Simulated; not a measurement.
SiNH3F2: results and run times by method

SiNH3F2 (SMILES N[SiH](F)F) has 7 atoms, and is taken here as neutral and with spin multiplicity 1. A run at the CCSD(T)/def2-QZVPP level (331 basis functions) finished in 6.0 s, on one NVIDIA H100 GPU and 2 threads of an AMD EPYC 7R13 (Zen 3). Every run below took under ten seconds.

Neighbour distances: Si–F 1.59 Å, Si–N 1.68 Å, Si–H 1.47 Å, N–H 1.01 Å. The geometry need not be a minimum. Single points, computed with an electronic-structure code.

Method     Basis                       Energy (hartree)  Correlation energy (hartree)  HOMO–LUMO gap (eV)  Wall time  Hardware                                            Notes
BLYP-D4    def2-TZVPP (177 functions)  −546.00919        –                             –                   0.35 s     8 threads, AMD EPYC 9R45 (Zen 5)
PBE-D4     def2-TZVPP (177 functions)  −545.62862        –                             –                   0.30 s     8 threads, AMD EPYC 9R45 (Zen 5)
B97M-V     def2-TZVPP (177 functions)  −545.88105        –                             –                   0.85 s     8 threads, AMD EPYC 9R45 (Zen 5)
r²SCAN-D4  def2-TZVPP (177 functions)  −545.90154        –                             –                   0.55 s     8 threads, AMD EPYC 9R45 (Zen 5)
B3LYP-D4   def2-TZVPP (177 functions)  −546.06806        –                             –                   0.40 s     8 threads, AMD EPYC 9R45 (Zen 5)
PBE0-D4    def2-TZVPP (177 functions)  −545.66204        –                             9.12                0.45 s     8 threads, AMD EPYC 9R45 (Zen 5)
ωB97M-V    def2-TZVPP (177 functions)  −545.94996        –                             –                   0.90 s     8 threads, AMD EPYC 9R45 (Zen 5)
B2PLYP     def2-TZVPP (177 functions)  −545.77539        –                             –                   0.65 s     8 threads, AMD EPYC 9R45 (Zen 5)                    8 frozen orbitals
MP2        def2-QZVPP (331 functions)  −545.24889        −0.90593                      –                   1.8 s      8 threads, AMD EPYC 9R45 (Zen 5)                    8 frozen orbitals
RPA@PBE    def2-TZVPP (177 functions)  −545.55386        −1.28404                      –                   0.65 s     8 threads, AMD EPYC 9R45 (Zen 5)                    8 frozen orbitals
CCSD(T)    def2-TZVPP (177 functions)  −545.19355        −0.87307                      –                   5.5 s      8 threads, AMD EPYC 9R45 (Zen 5)                    8 frozen orbitals
CCSD(T)    def2-QZVPP (331 functions)  −545.28807        −0.94511                      –                   6.0 s      1 × NVIDIA H100 + 2 threads, AMD EPYC 7R13 (Zen 3)  8 frozen orbitals

No ratio to PBE-D4/def2-TZVPP is drawn for the higher levels, because of different hardware or settings or a very short run. MP2/def2-QZVPP gives 96 % of the correlation energy of CCSD(T)/def2-QZVPP.

The CCSD(T)/def2-QZVPP run was launched with:
    dft run in.yaml --threads 2 --pin off --events-out ev --progress --plain --max-ram 22528MiB --backend cuda --devices 0, --max-vram 18GiB

Each time is the wall time of a single run on a shared host, where other jobs can slow it. Other jobs may have used the GPU too. The program was a development build of December 2026, and later builds may differ in speed. Unless noted, its times include a search for a lower state from other starts. Results belong to these settings; their convergence is not shown here.
